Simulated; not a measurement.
# C4H7B2N at 2 levels of theory: results, times and hardware

C4H7B2N (SMILES BC1=CBC(N)=C1) has 14 atoms, and is taken here as neutral and with spin multiplicity 1. A run at the r²SCAN-D4/def2-SVP level (133 basis functions) needed 6.3 s, on 2 threads of an AMD EPYC (Zen 3). Every run below took under ten seconds.

Neighbour distances include: C–N 1.37 Å, C–C 1.35 to 1.48 Å, B–C 1.54 to 1.60 Å, N–H 1.00 Å. Single points, run with an electronic-structure code. Each run used 2 threads of an AMD EPYC (Zen 3).

| Method | Basis | Energy (hartree) | HOMO–LUMO gap (eV) | Wall time | Notes |
| --- | --- | --- | --- | --- | --- |
| r²SCAN-D4 | def2-SVP (133 functions) | −260.64911 | 0.50 | 6.3 s | no search from other starts |
| HF | STO-3G (42 functions) | −256.07955 | – | 0.84 s |  |

No cost ratio is given, since the runs differ in settings.

The r²SCAN-D4/def2-SVP run was launched with `dft run input.yaml --threads 2 --pin off --max-ram 5220MiB --events-out events.jsonl --progress --plain --runs-dir runs`.

Each time is the wall time of a single run on a host shared with other jobs, which makes it rough. The times of the program are those of a development build of December 2026. Unless noted, its times include a search for a lower state from other starts. The results hold for the settings shown, and need not be converged.
